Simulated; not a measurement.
How long does CCSD(T) take for NH5F?

NH5F (SMILES F.[NH4+]) has 7 atoms, and is taken here with a charge of +1 and with spin multiplicity 1. A run at the CCSD(T)/def2-TZVPPD level (162 basis functions) needed 12 s, on 2 threads of an Intel Xeon Platinum 8488C (Sapphire Rapids). Every run below took under a minute.

Neighbour distances: F–H 0.93 Å, N–H 1.02 to 1.04 Å. No bond of normal length joins NH4 and HF, which come within 1.73 Å. Single points, computed with an electronic-structure code. Hardware for each run: 2 threads of an Intel Xeon Platinum 8488C (Sapphire Rapids).

Method     Basis                        Energy (hartree)  Correlation energy (hartree)  Wall time  Notes
PBE-D4     def2-TZVPPD (162 functions)  −157.26604        –                             2.0 s
revPBE-D4  def2-TZVPPD (162 functions)  −157.38985        –                             0.90 s
B97M-V     def2-TZVPPD (162 functions)  −157.38353        –                             2.6 s
r²SCAN-D4  def2-TZVPPD (162 functions)  −157.35798        –                             1.3 s
HF         STO-3G (15 functions)        −154.46581        –                             0.10 s
B3LYP-D4   def2-TZVPPD (162 functions)  −157.44325        –                             1.1 s
HSE06-D4   def2-TZVPPD (162 functions)  −157.26634        –                             1.1 s
ωB97M-V    def2-TZVPPD (162 functions)  −157.37007        –                             2.7 s
B2PLYP     def2-TZVPPD (162 functions)  −157.33512        –                             1.9 s      2 frozen orbitals
MP2        def2-QZVPPD (294 functions)  −157.19979        −0.54345                      6.0 s      2 frozen orbitals
CCSD(T)    def2-TZVPPD (162 functions)  −157.18461        −0.53498                      12 s       2 frozen orbitals

With matching settings and hardware, ωB97M-V/def2-TZVPPD took about 1.3 times as long as PBE-D4/def2-TZVPPD, B2PLYP/def2-TZVPPD about 0.90 times and CCSD(T)/def2-TZVPPD about 5.6 times. A ratio under one can come from fewer iterations or a quieter host. No ratio to PBE-D4/def2-TZVPPD is drawn for MP2/def2-QZVPPD, since the runs differ in settings.

The CCSD(T)/def2-TZVPPD run was launched with:
    dft run in.yaml --threads 2 --pin off --events-out ev --progress --plain --max-ram 5222MiB

Each time is the wall time of a single run on a host shared with other jobs, which makes it rough. The program was a development build of December 2026, and later builds may differ in speed. Unless noted, its times include a search for a lower state from other starts. The results hold for the settings shown, and need not be converged.
